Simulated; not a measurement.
Ta2Bi2O at 2 levels of theory: results, times and hardware

The system is a crystal of composition Ta2Bi2O. A run at the r²SCAN level (5 atoms, 12×12×12 k mesh) took 89 s, on 1 thread of an Intel Xeon at 2.7 GHz.

Cell: 5 atoms, space group R-3m, edges of 10.870 Å, angles of 18.2°, 21.87 Å³ per atom. Single points with forces and stress, run with an electronic-structure code. Settings: a 12×12×12 k mesh; no spin polarisation. Hardware for each run: 1 thread of an Intel Xeon at 2.7 GHz.

Method  Basis        Gap (eV)  Pressure (GPa)  Largest force (eV/Å)  Wall time  Notes
PBE     PAW, 420 eV  none      0.0             0.002                 2.7 min    also bands on a path, DOS, Bader charges, populations and fields on a grid
r²SCAN  PAW, 500 eV  none      −2.4            0.232                 89 s

No ratio is drawn from the two times, since the runs differ in settings.

The r²SCAN run was launched with:
    dft run input.yaml --threads 1 --pin off --max-ram 2560MiB --backend cpu --events-out ev --progress --plain --runs-dir out

Times are wall-clock times, each measured once on a shared host, where other jobs can slow it. The program was a development build of December 2026, and later builds may differ in speed. The results hold for the settings shown, and need not be converged.
